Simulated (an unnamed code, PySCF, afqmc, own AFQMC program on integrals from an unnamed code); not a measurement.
# ZnNH2Cl: results and run times by method

ZnNH2Cl has 5 atoms, and is taken here as neutral and with spin multiplicity 3, which need not be its ground state. A run at the AFQMC/CISD/def2-TZVP level (128 basis functions) finished in afqmc, building on an earlier run.

Neighbour distances: Zn–Cl 2.11 Å, Zn–N 1.81 Å, N–H 1.02 Å. The geometry need not be a minimum. Single points, run with the unnamed code. Settings: unrestricted.

| Method | Basis | Energy (hartree) | Correlation energy (hartree) | Wall time | Hardware | Notes |
| --- | --- | --- | --- | --- | --- | --- |
| PBE | def2-TZVP (128 functions) | −2294.97095 | – | 8.5 s | 1 thread, AMD EPYC 7R13 (Zen 3) |  |
| r²SCAN | def2-TZVP (128 functions) | −2295.41696 | – | 19 s | 1 thread, AMD EPYC 7R13 (Zen 3) |  |
| B3LYP | def2-TZVP (128 functions) | −2295.55541 | – | 9.5 s | 1 thread, AMD EPYC 7R13 (Zen 3) |  |
| PBE0 | def2-TZVP (128 functions) | −2295.02202 | – | 7.5 s | 1 thread, AMD EPYC 7R13 (Zen 3) |  |
| ωB97M-V | def2-TZVP (128 functions) | −2295.33262 | – | 22 s | 1 thread, AMD EPYC 7R13 (Zen 3) |  |
| B2PLYP | def2-TZVP (128 functions) | −2295.00304 | – | 16 s | 1 thread, AMD EPYC 7R13 (Zen 3) | 15 frozen orbitals |
| CCSD(T) | def2-TZVPP (165 functions) | −2293.76386 | −0.88384 | 33 s | 1 × NVIDIA H100 + 1 thread, AMD EPYC 7R13 (Zen 3) | 15 frozen orbitals |
| CCSD(T) | def2-QZVPP (287 functions) | −2293.89423 | −0.95337 | 66 s | 1 × NVIDIA H100 + 1 thread, AMD EPYC 7R13 (Zen 3) | 15 frozen orbitals |

No ratio to PBE/def2-TZVP is drawn for the higher levels, because of different hardware or settings or searches for a lower state.

The geometry is the same as above. Single point, run with afqmc (an in-house AFQMC program). Settings: def2-TZVP (128 functions); unrestricted; 26 correlated electrons; integrals made beforehand. AFQMC/CISD (phaseless, with the CISD trial state; statistical error 0.60 millihartree) result: energy −2293.67775 hartree.

Another geometry was used too. Neighbour distances: Zn–Cl 2.09 Å, Zn–N 1.81 Å, N–H 1.01 Å. Single point, run with PySCF 2.14.0. Settings: cc-pV(T+d)Z (165 functions); unrestricted. MP2 (11 frozen orbitals) result: energy −2294.18704 hartree, correlation energy −1.25934 hartree.

The AFQMC/CISD/def2-TZVP run was launched with `afqmc ham --method phaseless --trial cisd --walkers 800 --populations 20 --least-time 60 --time-step 0.005 --steps-per-block 50 --equilibration-blocks 40 --max-blocks 4000 --target-error 0.0003 --factor-cut 1e-05 --start spin_pure --seed 8175 --release-times 0.21,0.42,0.63,0.9 --release-step 0.03 --release-every 5 --taylor-order 6`.

Times are wall-clock times, each measured once on a host shared with other jobs, which makes it rough. Other jobs may have used the GPU too. The unnamed code was a development build of December 2026, and later builds may differ in speed. Unless noted, its times include a search for a lower state from other starts. Results belong to these settings; their convergence is not shown here.
